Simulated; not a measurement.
# What PBE and r²SCAN cost for CrO3

The system is a crystal of composition CrO3. A run at the r²SCAN level (16 atoms, 4×3×5 k mesh) needed 92 s, on 1 thread of an Arm Neoverse V1. Every run below took under five minutes.

Cell: 16 atoms, space group Pnma, edges of 5.852, 9.571 and 4.570 Å, angles of 90°, 16.00 Å³ per atom. Single points with forces, stress, populations and field gradients, run with an electronic-structure code. Settings: a 4×3×5 k mesh; no spin polarisation. Each run used 1 thread of an Arm Neoverse V1.
- PBE (plane waves to 420 eV with PAW): 32 s; gap 1.16 eV, pressure −1.9 GPa, largest force 0.739 eV/Å
- r²SCAN (plane waves to 500 eV with PAW; also fields on a grid): 92 s; gap 1.39 eV, pressure −6.2 GPa, largest force 1.520 eV/Å

No cost ratio is given, since the runs differ in settings. The forces show that the atoms are well away from equilibrium.

The r²SCAN run was launched with `dft run input.yaml --threads 1 --pin off --max-ram 2560MiB --backend cpu --events-out ev --progress --plain --runs-dir out`.

Times are wall-clock times, each measured once on a host shared with other jobs, which makes it rough. The program was a development build of December 2026, and later builds may differ in speed. Gaps are read on the k mesh, which can miss the band edges. The results hold for the settings shown, and need not be converged.
